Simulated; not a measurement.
# C2H6N2OSi at 8 levels of theory: results, times and hardware

C2H6N2OSi has 12 atoms, and is taken here as neutral and with spin multiplicity 1. A run at the CCSD(T)/def2-TZVPP level (281 basis functions) took 3.8 min, on 4 threads of an Arm Neoverse V2. Every run below took under five minutes.

Neighbour distances include: Si–N 1.79 Å, Si–C 1.83 to 2.22 Å, C–O 1.37 Å, C–N 1.37 to 1.43 Å. Single points, run with an electronic-structure code. Each one ran with 4 threads of an Arm Neoverse V2.

| Method | Basis | Energy (hartree) | Correlation energy (hartree) | HOMO–LUMO gap (eV) | Dipole (D) | Wall time | Notes |
| --- | --- | --- | --- | --- | --- | --- | --- |
| PBE-D4 | def2-TZVPP (281 functions) | −553.68907 | – | 3.50 | 1.22 | 2.5 s | also forces |
| r²SCAN-D4 | def2-TZVPP (281 functions) | −553.96807 | – | 4.07 | 1.19 | 4.7 s | also forces |
| PBE0-D4 | def2-TZVPP (281 functions) | −553.72456 | – | 5.46 | – | 2.9 s |  |
| ωB97M-V | def2-TZVPP (281 functions) | −554.02207 | – | 9.20 | 1.05 | 11 s | also forces |
| ωB97X-V | def2-TZVPP (281 functions) | −554.00481 | – | 9.64 | – | 7.5 s |  |
| B2PLYP | def2-TZVPP (281 functions) | −553.80930 | – | – | – | 6.0 s | 10 frozen orbitals |
| MP2 | def2-QZVPP (535 functions) | −553.19572 | −1.16477 | – | – | 26 s | 10 frozen orbitals |
| CCSD(T) | def2-TZVPP (281 functions) | −553.17477 | −1.16531 | – | – | 3.8 min | 10 frozen orbitals |

On like hardware and at like settings, r²SCAN-D4/def2-TZVPP took about 1.9 times as long as PBE-D4/def2-TZVPP, and ωB97M-V/def2-TZVPP about 4.4 times. No ratio to PBE-D4/def2-TZVPP is drawn for the other higher levels, since the runs differ in settings.

The CCSD(T)/def2-TZVPP run was launched with `dft run in.yaml --threads 4 --pin off --events-out ev --progress --plain --max-ram 10444MiB`.

Each time is the wall time of a single run on a shared host, where other jobs can slow it. The times of the program are those of a development build of December 2026. Unless noted, its times include a search for a lower state from other starts. The results hold for the settings shown, and need not be converged.
